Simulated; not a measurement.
# CHBClF: results and run times by method

CHBClF (SMILES B=C(F)Cl) has 5 atoms, and is taken here as neutral and with spin multiplicity 1. A run at the CCSD(T)/def2-TZVPP level (149 basis functions) finished in 13 s, on 2 threads of an Intel Xeon Platinum 8488C (Sapphire Rapids). Every run below took under a minute.

Neighbour distances: C–Cl 1.72 Å, C–F 1.33 Å, B–C 1.39 Å, B–H 1.17 Å. Single points, run with an electronic-structure code. Settings: def2-TZVPP (149 functions). Each run used 2 threads of an Intel Xeon Platinum 8488C (Sapphire Rapids).
- PBE-D4: 0.90 s; energy −623.21244 hartree
- r²SCAN-D4: 1.7 s; energy −623.46558 hartree
- B3LYP-D4: 1.4 s; energy −623.60373 hartree
- PBE0-D4: 1.3 s; energy −623.25004 hartree, HOMO–LUMO gap 3.92 eV
- ωB97M-V: 3.3 s; energy −623.50637 hartree
- CCSD(T) (8 frozen orbitals): 13 s; energy −622.78168 hartree, correlation energy −0.73682 hartree

On like hardware and at like settings, ωB97M-V took about 1.9 times as long as r²SCAN-D4, and CCSD(T) about 7.4 times.

The CCSD(T) run was launched with `dft run in.yaml --threads 2 --pin off --events-out ev --progress --plain --max-ram 4352MiB`.

Times are wall-clock times, each measured once on a shared host, where other jobs can slow it. The times of the program are those of a development build of December 2026. Unless noted, its times include a search for a lower state from other starts. The results hold for the settings shown, and need not be converged.
